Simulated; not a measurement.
# How long does B2PLYP take for InAlNH5O?

InAlNH5O has 9 atoms, and is taken here with a charge of −1 and with spin multiplicity 2. A run at the B2PLYP/def2-mTZVP level (116 basis functions) finished in 3.5 s, on 4 threads of an Arm Neoverse V1.

Neighbour distances include: In–Al 2.66 Å, In–N 2.02 Å, Al–O 1.70 Å, In–H 1.73 Å. Single points, run with an electronic-structure code. Settings: unrestricted; core potential. Hardware for each run: 4 threads of an Arm Neoverse V1.

| Method | Basis | Energy (hartree) | Wall time | Notes |
| --- | --- | --- | --- | --- |
| ωB97X-V | def2-TZVPD (221 functions) | −565.58219 | 25 s | also forces |
| B2PLYP | def2-mTZVP (116 functions) | −565.61862 | 3.5 s | 11 frozen orbitals; scalar-relativistic |

No cost ratio is given, since the runs differ in settings.

The B2PLYP/def2-mTZVP run was launched with `dft run in.yaml --threads 4 --pin off --events-out ev --progress --plain --max-ram 10444MiB`.

Times are wall-clock times, each measured once on a host shared with other jobs, which makes it rough. The program was a development build of December 2026, and later builds may differ in speed. Unless noted, its times include a search for a lower state from other starts. The results hold for the settings shown, and need not be converged.
